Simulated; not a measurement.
# What r²SCAN and CCSD(T) cost for C4H3Cl2FO

C4H3Cl2FO (SMILES O=C=CC(F)C(Cl)Cl) has 11 atoms, and is taken here as neutral and with spin multiplicity 1. A run at the CCSD(T)/def2-SVP level (135 basis functions) finished in 25 s, on 4 threads of an Arm Neoverse V1.

Neighbour distances include: C–Cl 1.78 to 1.79 Å, C–F 1.39 Å, C–O 1.16 Å, C–C 1.32 to 1.53 Å. Single points, run with an electronic-structure code. Hardware for each run: 4 threads of an Arm Neoverse V1.
- MP2 (def2-TZVPP, 312 functions; 16 frozen orbitals): 8.7 s; energy −1248.12073 hartree, correlation energy −1.48949 hartree
- CCSD(T) (def2-SVP, 135 functions; 16 frozen orbitals): 25 s; energy −1247.16582 hartree, correlation energy −1.24391 hartree

No cost ratio is given, since the runs differ in settings.

Another geometry was used too. Neighbour distances include: C–Cl 1.77 Å, C–F 1.38 Å, C–O 1.16 Å, C–C 1.30 to 1.53 Å. Single point, computed with an electronic-structure code. Settings: def2-SVP (135 functions); no search from other starts. r²SCAN-D4 took 1.9 s on 4 threads of an Arm Neoverse V1. Result: energy −1248.89533 hartree.

The CCSD(T)/def2-SVP run was launched with `dft run input.yaml --threads 4 --pin off --max-ram 7830MiB --events-out events.jsonl --progress --plain --runs-dir runs`.

Times are wall-clock times, each measured once on a host shared with other jobs, which makes it rough. The times of the program are those of a development build of December 2026. Unless noted, its times include a search for a lower state from other starts. Results belong to these settings; their convergence is not shown here.
